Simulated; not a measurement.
# How long does PBE0 take for C3H11AlGe?

C3H11AlGe (SMILES [CH3][Al]([CH3])[CH2][GeH3]) has 16 atoms, and is taken here as neutral and with spin multiplicity 3, which need not be its ground state. A run at the PBE0/def2-SVPD level (210 basis functions) needed 77 s, on 2 threads of an AMD EPYC (Zen 3). Every run below took under five minutes.

Neighbour distances: Ge–C 1.97 Å, Al–C 1.97 Å, Ge–H 1.56 Å, C–H 1.11 Å. Single point, computed with an electronic-structure code. Settings: def2-SVPD (210 functions); unrestricted. PBE0 took 77 s on 2 threads of an AMD EPYC (Zen 3). Result: energy −2439.24639 hartree.

Another geometry was used too. Neighbour distances: Ge–C 1.97 Å, Al–C 1.99 to 2.00 Å, Ge–H 1.50 to 1.51 Å, C–H 1.10 Å. Single point, computed with an electronic-structure code. Settings: def2-SVP (147 functions); unrestricted; no search from other starts. r²SCAN-D4 took 12 s on 2 threads of an AMD EPYC (Zen 3). Result: energy −2439.66891 hartree.

The PBE0/def2-SVPD run was launched with `dft run input.yaml --threads 2 --pin off --max-ram 5220MiB --events-out events.jsonl --progress --plain --runs-dir runs`.

Each time is the wall time of a single run on a host shared with other jobs, which makes it rough. The times of the program are those of a development build of December 2026. Unless noted, its times include a search for a lower state from other starts. The results hold for the settings shown, and need not be converged.
